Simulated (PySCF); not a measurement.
# C4H5NOSi at 5 levels of theory: results, times and hardware

C4H5NOSi (SMILES N#CC=C([SiH3])C=O) has 12 atoms, and is taken here as neutral and with spin multiplicity 1. An NMR calculation at the B3LYP/pcSseg-1 level (151 basis functions) needed 15 s in PySCF, on 1 thread of an Arm Neoverse V1. Every run below took under a minute.

Neighbour distances include: Si–C 1.90 Å, C–O 1.20 Å, C–N 1.16 Å, C–C 1.35 to 1.48 Å. NMR calculations, computed with PySCF 2.14.0 (with in-house routines). Settings: pcSseg-1 (151 functions); density fitting. Each one ran with 1 thread of an Arm Neoverse V1.

| Method | Mean C shielding (ppm) | Mean H shielding (ppm) | HOMO–LUMO gap (eV) | Wall time |
| --- | --- | --- | --- | --- |
| KT2 | 38.4 | 25.48 | 2.79 | 24 s |
| PBE | 25.4 | 25.38 | 2.54 | 24 s |
| B3LYP | 23.1 | 25.69 | 4.63 | 15 s |
| B97-2 | 31.2 | 25.66 | 4.73 | 15 s |
| LC-ωPBE | 28.1 | 25.60 | 10.04 | 27 s |

On like hardware and at like settings, B3LYP took about 0.62 times as long as PBE. A ratio under one can come from fewer iterations or a quieter host.

Times are wall-clock times, each measured once on a host shared with other jobs, which makes it rough. Results belong to these settings; their convergence is not shown here.
